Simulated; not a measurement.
# The cost of calculations on C5H7FGe

C5H7FGe (SMILES [F][GeH2][C]1=CCC=C1) has 14 atoms, and is taken here as neutral and with spin multiplicity 1. A run at the CCSD(T)/def2-SVP level (151 basis functions) finished in 50 s, on 4 threads of an Arm Neoverse V1. Every run below took under a minute.

Neighbour distances include: Ge–F 1.77 Å, Ge–C 1.93 Å, C–C 1.36 to 1.50 Å, Ge–H 1.55 Å. Single points, run with an electronic-structure code. Hardware for each run: 4 threads of an Arm Neoverse V1.
- MP2 (def2-TZVPP, 332 functions; 15 frozen orbitals): 12 s; energy −2369.63916 hartree, correlation energy −1.30614 hartree
- CCSD(T) (def2-SVP, 151 functions; 15 frozen orbitals): 50 s; energy −2368.88783 hartree, correlation energy −1.15807 hartree

No cost ratio is given, since the runs differ in settings.

Another geometry was used too. Neighbour distances include: Ge–F 1.75 Å, Ge–C 1.94 Å, C–C 1.34 to 1.49 Å, Ge–H 1.50 to 1.51 Å. Single point, run with an electronic-structure code. Settings: def2-SVP (151 functions); no search from other starts. r²SCAN-D4 took 2.3 s on 4 threads of an Arm Neoverse V1. Result: energy −2370.93603 hartree.

The CCSD(T)/def2-SVP run was launched with `dft run input.yaml --threads 4 --pin off --max-ram 7830MiB --events-out events.jsonl --progress --plain --runs-dir runs`.

Times are wall-clock times, each measured once on a shared host, where other jobs can slow it. The program was a development build of December 2026, and later builds may differ in speed. Unless noted, its times include a search for a lower state from other starts. Results belong to these settings; their convergence is not shown here.
